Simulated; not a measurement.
# The cost of calculations on Ba2CdTe3

The system is a crystal of composition Ba2CdTe3. A run at the r²SCAN level (6 atoms, 8×8×8 k mesh) needed 89 s, on 2 threads of an Arm Neoverse N1. Every run below took under five minutes.

Cell: 6 atoms, space group I4/mmm, edges of 10.525 Å, angles of 153.2°, 153.2° and 38.2°, 39.38 Å³ per atom. Single points with forces, stress and bands on a path, computed with an electronic-structure code. Settings: an 8×8×8 k mesh; no spin polarisation. Hardware for each run: 2 threads of an Arm Neoverse N1.

| Method | Basis | Gap (eV) | Pressure (GPa) | Largest force (eV/Å) | Wall time |
| --- | --- | --- | --- | --- | --- |
| PBE | PAW, 420 eV | 0.65 | 0.3 | 0.062 | 44 s |
| r²SCAN | PAW, 500 eV | 1.02 | 0.0 | 0.002 | 89 s |

No cost ratio is given, since the runs differ in settings.

The r²SCAN run was launched with `dft run input.yaml --threads 2 --pin off --max-ram 3686MiB --backend cpu --events-out ev --progress --plain --runs-dir out`.

Times are wall-clock times, each measured once on a host shared with other jobs, which makes it rough. The times of the program are those of a development build of December 2026. Gaps are read on the k mesh, which can miss the band edges. Results belong to these settings; their convergence is not shown here.
